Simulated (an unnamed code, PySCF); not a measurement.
# How long does MP2 take for C5H6?

C5H6 (SMILES C=C=CC=C) has 11 atoms, and is taken here as neutral and with spin multiplicity 1. A run at the MP2/def2-TZVPP level (239 basis functions) needed 15 s in the unnamed code, on 2 threads of an AMD EPYC (Zen 3).

Neighbour distances: C–C 1.31 to 1.46 Å, C–H 1.09 to 1.10 Å. Single points, computed with the unnamed code. Each run used 2 threads of an AMD EPYC (Zen 3).

| Method | Basis | Energy (hartree) | Correlation energy (hartree) | HOMO–LUMO gap (eV) | Dipole (D) | Wall time | Notes |
| --- | --- | --- | --- | --- | --- | --- | --- |
| PBE0 | def2-TZVPD (239 functions) | −193.88303 | – | 5.84 | 0.25 | 20 s | also forces |
| MP2 | def2-TZVPP (239 functions) | −193.61247 | −0.79206 | – | – | 15 s | 5 frozen orbitals |
| CCSD(T) | def2-SVP (100 functions) | −193.33948 | −0.73281 | – | – | 21 s | 5 frozen orbitals |

No ratio to PBE0/def2-TZVPD is drawn for MP2/def2-TZVPP or CCSD(T)/def2-SVP, since the runs differ in settings.

Neighbour distances: C–C 1.31 to 1.46 Å, C–H 1.09 to 1.10 Å. NMR calculations, computed with PySCF 2.14.0 (with in-house routines). Settings: pcSseg-2 (264 functions); density fitting. Each run used 1 thread of an Intel Xeon Platinum 8375C (Ice Lake).

| Method | Mean C shielding (ppm) | Mean H shielding (ppm) | HOMO–LUMO gap (eV) |
| --- | --- | --- | --- |
| PBE | 43.7 | 25.62 | 3.99 |
| PBE0 | 46.7 | 25.64 | 5.89 |

Another geometry was used too. Neighbour distances: C–C 1.29 to 1.45 Å, C–H 1.08 Å. Single point, run with the unnamed code. Settings: def2-SVP (100 functions); no search from other starts. r²SCAN-D4 took 3.6 s on 2 threads of an AMD EPYC (Zen 3). Result: energy −193.78903 hartree.

The MP2/def2-TZVPP run was launched with `dft run input.yaml --threads 2 --pin off --max-ram 4350MiB --events-out events.jsonl --progress --plain --runs-dir runs`.

Times are wall-clock times, each measured once on a host shared with other jobs, which makes it rough. The unnamed code was a development build of December 2026, and later builds may differ in speed. Unless noted, its times include a search for a lower state from other starts. Results belong to these settings; their convergence is not shown here.
